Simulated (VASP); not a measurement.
# CsCa2Ta3O10: results and run times by method

The system is a crystal of composition CsCa2Ta3O10. A run at the r²SCAN level (16 atoms, 5×5×2 k mesh) took 23 min in VASP, with 1 MPI rank on an Intel Xeon Platinum 8488C (Sapphire Rapids).

Cell: 16 atoms, space group P4/mmm, edges of 3.951, 3.951 and 15.514 Å, angles of 90°, 15.13 Å³ per atom. Single points with forces, stress and field gradients, run with VASP 6.6.1. Settings: plane waves to 520 eV with PAW (Ca_sv, Cs_sv, O, Ta_pv); a 5×5×2 k mesh.
- PBE+SOC (noncollinear spin; also populations): 6.0 min on one NVIDIA H100 GPU and 1 MPI rank on an AMD EPYC 7R13 (Zen 3); pressure −0.1 GPa, largest force 0.046 eV/Å
- r²SCAN (no spin polarisation): 23 min with 1 MPI rank on an Intel Xeon Platinum 8488C (Sapphire Rapids); gap 2.68 eV, pressure −4.0 GPa, largest force 0.632 eV/Å

No ratio is drawn from the two times, since the runs differ in hardware and settings. The time of r²SCAN includes a first step with PBE, which took 5.8 min. A busy host probably lengthened the run of PBE+SOC.

Each step of the r²SCAN run was launched with `mpirun -np 1 vasp_std > vasp.out`.

Each time is the wall time of a single run on a host shared with other jobs, which makes it rough. Other jobs may have used the GPU too. Gaps are read on the k mesh, which can miss the band edges. Results belong to these settings; their convergence is not shown here.
